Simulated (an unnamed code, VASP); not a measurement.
# HfTl2Sb2 at 2 levels of theory: results, times and hardware

The system is a crystal of composition HfTl2Sb2. A relaxation of cell and atoms at the r²SCAN+rVV10 level (10 atoms, 6×6×6 k mesh) needed 3.0 h in VASP, with 1 MPI rank on an Intel Xeon (Emerald Rapids).

Starting cell: 10 atoms, space group I4/mcm, edges of 7.789 Å, angles of 97.5°, 97.5° and 137.8°, 29.64 Å³ per atom. Relaxation of cell and atoms, run with VASP 6.6.1. Settings: plane waves to 550 eV with PAW (Hf_pv, Sb, Tl_d); a 6×6×6 k mesh; no spin polarisation. r²SCAN+rVV10 took 3.0 h with 1 MPI rank on an Intel Xeon (Emerald Rapids). Result: relaxed volume 30.36 Å³/atom, no gap.

The time of r²SCAN+rVV10 includes a first relaxation with PBE, which took 46 min.

Starting cell: 10 atoms, space group I4/mcm, edges of 7.323 Å, angles of 115.8°, 115.8° and 97.5°, 29.27 Å³ per atom. Relaxation of cell and atoms, computed with the unnamed code. Further output: fields on a grid. Settings: plane waves to 420 eV with PAW; a 4×4×4 k mesh; no spin polarisation; PBEsol. Result: relaxed volume 29.64 Å³/atom, no gap.

Each step of the r²SCAN+rVV10 run was launched with `mpirun -np 1 vasp_std > vasp.out`.

Each time is the wall time of a single run on a shared host, where other jobs can slow it. The unnamed code was a development build of December 2026. The results hold for the settings shown, and need not be converged.
